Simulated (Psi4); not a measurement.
# C3H3N: results and run times by method

C3H3N has 7 atoms, and is taken here with a charge of +1 and with spin multiplicity 2. A run at the MP3/6-311+G** level (106 basis functions) took 83 s in Psi4, on 1 thread of an AMD EPYC 7571. Every run below took under five minutes.

Neighbour distances: C–N 1.20 Å, C–C 1.27 to 1.43 Å, C–H 1.09 Å. Single points, run with Psi4 1.11. Settings: 6-311+G** (106 functions); unrestricted.

| Method | Energy (hartree) | Correlation energy (hartree) | Wall time | Hardware | Notes |
| --- | --- | --- | --- | --- | --- |
| HF | −169.40999 | – | 9.6 s | 1 thread, Intel Xeon Platinum 8259CL (Cascade Lake) |  |
| MP2 | −169.92387 | −0.51388 | 15 s | 1 thread, Intel Xeon Platinum 8259CL (Cascade Lake) | 4 frozen orbitals |
| MP3 | −169.94706 | −0.53706 | 83 s | 1 thread, AMD EPYC 7571 | 4 frozen orbitals |

At the same numerical settings on the same kind of machine, MP2 took about 1.6 times as long as HF. No ratio to HF is drawn for MP3, since the runs differ in hardware and settings. ⟨S²⟩ of the unrestricted determinant reaches 0.95, against 0.75 for a pure spin state.

The MP3 run was launched with `python run.py`.

Each time is the wall time of a single run on a host shared with other jobs, which makes it rough. The results hold for the settings shown, and need not be converged.
